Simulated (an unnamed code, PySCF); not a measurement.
# How long does CCSD(T) take for C2H5BrMg?

C2H5BrMg (SMILES C[CH2][Mg][Br]) has 9 atoms, and is taken here as neutral and with spin multiplicity 1. A run at the CCSD(T)/def2-TZVPP level (212 basis functions) needed 82 s in the unnamed code, on 4 threads of an Intel Xeon Platinum 8175M (Skylake).

Neighbour distances: Mg–Br 2.35 Å, Mg–C 2.09 Å, C–C 1.53 Å, C–H 1.09 to 1.10 Å. Single points, run with the unnamed code. Each one ran with 4 threads of an Intel Xeon Platinum 8175M (Skylake).

| Method | Basis | Energy (hartree) | Correlation energy (hartree) | HOMO–LUMO gap (eV) | Dipole (D) | Wall time | Notes |
| --- | --- | --- | --- | --- | --- | --- | --- |
| BLYP-D4 | def2-TZVPP (212 functions) | −2853.54412 | – | 3.98 | – | 1.6 s |  |
| revPBE-D4 | def2-TZVPP (212 functions) | −2853.27515 | – | 4.08 | – | 1.5 s |  |
| B97M-V | def2-TZVPP (212 functions) | −2853.04648 | – | 4.33 | – | 6.5 s |  |
| r²SCAN-D4 | def2-TZVPP (212 functions) | −2853.46011 | – | 4.60 | 2.26 | 3.4 s | also forces |
| BHLYP-D4 | def2-TZVPP (212 functions) | −2853.50085 | – | 7.50 | – | 2.4 s |  |
| HSE06-D4 | def2-TZVPP (212 functions) | −2853.04602 | – | 5.11 | – | 2.7 s |  |
| PBE0-D4 | def2-TZVPP (212 functions) | −2853.05245 | – | 5.86 | – | 2.2 s |  |
| B2PLYP | def2-TZVPP (212 functions) | −2853.02621 | – | – | – | 4.0 s | 12 frozen orbitals |
| MP2 | def2-QZVPP (416 functions) | −2852.04408 | −1.20996 | – | – | 17 s | 12 frozen orbitals |
| RPA@PBE | def2-TZVPP (212 functions) | −2852.04888 | −1.31568 | – | – | 3.7 s | 12 frozen orbitals |
| CCSD(T) | def2-TZVPP (212 functions) | −2851.66436 | −0.89210 | – | – | 82 s | 12 frozen orbitals |

On like hardware and at like settings, B2PLYP/def2-TZVPP took about 2.5 times as long as BLYP-D4/def2-TZVPP, RPA@PBE/def2-TZVPP about 2.3 times and CCSD(T)/def2-TZVPP about 51 times. No ratio to BLYP-D4/def2-TZVPP is drawn for r²SCAN-D4/def2-TZVPP or MP2/def2-QZVPP, since the runs differ in settings.

Neighbour distances: Mg–Br 2.35 Å, Mg–C 2.09 Å, C–C 1.53 Å, C–H 1.09 to 1.10 Å. Single points with forces, run with PySCF 2.14.0. Settings: def2-TZVP (172 functions). Each one ran with 1 thread of an Intel Xeon at 2.5 GHz (Skylake/Cascade Lake).

| Method | Energy (hartree) | Correlation energy (hartree) | HOMO–LUMO gap (eV) | Dipole (D) | Notes |
| --- | --- | --- | --- | --- | --- |
| PBE0 | −2853.04671 | – | 5.86 | 2.30 |  |
| MP2 | −2851.58468 | −0.81413 | – | – | 12 frozen orbitals |

The CCSD(T)/def2-TZVPP run was launched with `dft run in.yaml --threads 4 --pin off --events-out ev --progress --plain --max-ram 10444MiB`.

Each time is the wall time of a single run on a host shared with other jobs, which makes it rough. The times of the unnamed code are those of a development build of December 2026. Unless noted, its times include a search for a lower state from other starts. The results hold for the settings shown, and need not be converged.
